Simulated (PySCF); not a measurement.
# The cost of calculations on C2H5F3GeS

C2H5F3GeS (SMILES C[S][GeH2][C](F)(F)F) has 12 atoms, and is taken here as neutral and with spin multiplicity 1. A TDDFT calculation at the PBE0/def2-SVPD level (214 basis functions) needed 29 s in PySCF, on 1 thread of an Arm Neoverse V2. Every run below took under five minutes.

Neighbour distances include: Ge–S 2.20 Å, Ge–C 2.00 Å, C–S 1.82 Å, C–F 1.34 Å. TDDFT calculation with polarisability, computed with PySCF 2.14.0 (with in-house routines). Settings: def2-SVPD (214 functions); density fitting; continuum solvent, dimethylsulfoxide. CAM-B3LYP (6 singlets) took 80 s on 1 thread of an Intel Xeon at 2.5 GHz. Result: lowest singlet excitation 5.58 eV, HOMO–LUMO gap 9.19 eV.

Another geometry was used too. Neighbour distances include: Ge–S 2.20 Å, Ge–C 2.03 Å, C–S 1.83 Å, C–F 1.34 to 1.35 Å. TDDFT calculation with polarisability, run with PySCF 2.14.0 (with in-house routines). Settings: def2-SVPD (214 functions); density fitting. PBE0 (6 singlets and 2 triplets) took 29 s on 1 thread of an Arm Neoverse V2. Result: lowest singlet excitation 5.40 eV, HOMO–LUMO gap 6.89 eV.

Times are wall-clock times, each measured once on a shared host, where other jobs can slow it. The results hold for the settings shown, and need not be converged.
